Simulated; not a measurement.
# How long does r²SCAN take for C2H5MgO?

C2H5MgO (SMILES [CH2]C=[O+][MgH2-]) has 9 atoms, and is taken here as neutral and with spin multiplicity 2. A run at the r²SCAN-D4/def2-SVP level (85 basis functions) needed 2.0 s, on 2 threads of an Arm Neoverse V2. Every run below took under ten seconds.

Neighbour distances include: Mg–O 1.81 Å, C–O 1.28 Å, C–C 1.36 Å, Mg–H 1.63 Å. Single points, run with an electronic-structure code. Settings: unrestricted. Hardware for each run: 2 threads of an Arm Neoverse V2.
- r²SCAN-D4 (def2-SVP, 85 functions; no search from other starts): 2.0 s; energy −354.13441 hartree
- HF (STO-3G, 29 functions): 0.16 s; energy −348.56968 hartree

No cost ratio is given, since the runs differ in settings. ⟨S²⟩ of the unrestricted determinant reaches 1.04, against 0.75 for a pure spin state.

The r²SCAN-D4/def2-SVP run was launched with `dft run input.yaml --threads 2 --pin off --max-ram 4350MiB --events-out events.jsonl --progress --plain --runs-dir runs`.

Times are wall-clock times, each measured once on a host shared with other jobs, which makes it rough. The program was a development build of December 2026, and later builds may differ in speed. Unless noted, its times include a search for a lower state from other starts. Results belong to these settings; their convergence is not shown here.
